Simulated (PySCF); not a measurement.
# How long does PBE0 take for C5H9O?

C5H9O (SMILES [OH+]=C1CCCC1) has 15 atoms, and is taken here with a charge of +1 and with spin multiplicity 1. A run at the PBE0-D3(BJ)/def2-TZVP level (240 basis functions) finished in 15 s in PySCF, on 1 thread of an Arm Neoverse V1.

Neighbour distances: C–O 1.27 Å, C–C 1.47 to 1.53 Å, O–H 0.98 Å, C–H 1.10 to 1.11 Å. Single points, computed with PySCF 2.14.0 (with in-house routines). Settings: def2-TZVP (240 functions); density fitting. Hardware for each run: 1 thread of an Arm Neoverse V1.
- BP86-D3(BJ): 32 s; energy −271.01750 hartree, HOMO–LUMO gap 4.16 eV
- M06-L: 59 s; energy −270.96573 hartree, HOMO–LUMO gap 4.68 eV
- HF: 4.7 s; energy −269.30035 hartree, HOMO–LUMO gap 14.52 eV
- B97-2: 16 s; energy −270.91324 hartree, HOMO–LUMO gap 6.31 eV
- PBE0-D3(BJ): 15 s; energy −270.69843 hartree, HOMO–LUMO gap 6.61 eV

On like hardware and at like settings, PBE0-D3(BJ) took about 0.48 times as long as BP86-D3(BJ). A ratio under one can come from fewer iterations or a quieter host. No ratio to BP86-D3(BJ) is drawn for M06-L, since the runs differ in settings.

Times are wall-clock times, each measured once on a host shared with other jobs, which makes it rough. The results hold for the settings shown, and need not be converged.
